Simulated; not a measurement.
# How long does HSE06 take for LaBr3?

The system is a crystal of composition LaBr3. A run at the HSE06 level (8 atoms, 3×3×4 k mesh) took 48 s, on one NVIDIA H100 GPU and 2 threads of an AMD EPYC 7R13 (Zen 3). Every run below took under five minutes.

Cell: 8 atoms, space group P6_3/m, edges of 8.077, 8.077 and 4.510 Å, angles of 90°, 90° and 120°, 31.85 Å³ per atom. Single points with forces, stress and bands on a path, computed with an electronic-structure code. Settings: no spin polarisation.
- PBE (plane waves to 420 eV with PAW; 6×6×6 mesh): 13 s on 2 threads of an AMD EPYC 7R13 (Zen 3); gap 3.00 eV, pressure 0.4 GPa, largest force 0.006 eV/Å
- r²SCAN (plane waves to 500 eV with PAW; 6×6×6 mesh; also fields on a grid): 19 s on 2 threads of an AMD EPYC 7R13 (Zen 3); gap 3.54 eV, pressure 0.0 GPa, largest force 0.001 eV/Å
- HSE06 (plane waves to 420 eV with PAW; 3×3×4 mesh; also fields on a grid): 48 s on one NVIDIA H100 GPU and 2 threads of an AMD EPYC 7R13 (Zen 3); gap 4.63 eV, pressure −0.3 GPa, largest force 0.063 eV/Å
- PBE0 (plane waves to 420 eV with PAW; 3×3×4 mesh; also fields on a grid): 40 s on one NVIDIA H100 GPU and 2 threads of an AMD EPYC 7R13 (Zen 3); gap 5.36 eV, pressure −0.3 GPa, largest force 0.060 eV/Å

No ratio to PBE is drawn for r²SCAN, HSE06 or PBE0, since the runs differ in hardware or settings.

Starting cell: 8 atoms, space group P6_3/m, edges of 7.965, 7.965 and 4.512 Å, angles of 90°, 90° and 120°, 30.98 Å³ per atom. Relaxations of cell and atoms, run with an electronic-structure code. Settings: a 6×6×6 k mesh; no spin polarisation.
- PBE (plane waves to 420 eV with PAW): 2.2 min on 1 thread of an Arm Neoverse V1; relaxed volume 32.31 Å³/atom, gap 2.96 eV
- r²SCAN (plane waves to 500 eV with PAW (an earlier set)): 80 s on 2 threads of an AMD EPYC 9R14 (Zen 4); relaxed volume 31.83 Å³/atom, gap 3.55 eV

No ratio is drawn from the two times, since the runs differ in hardware and settings.

The r²SCAN (relaxation) run was launched with `dft run input.yaml --threads 2 --pin off --max-ram 5632MiB --backend cpu --events-out ev --progress --plain --runs-dir out`.

Each time is the wall time of a single run on a host shared with other jobs, which makes it rough. Other jobs may have used the GPU too. The times of the program are those of a development build of December 2026. Gaps are read on the k mesh, which can miss the band edges. Results belong to these settings; their convergence is not shown here.
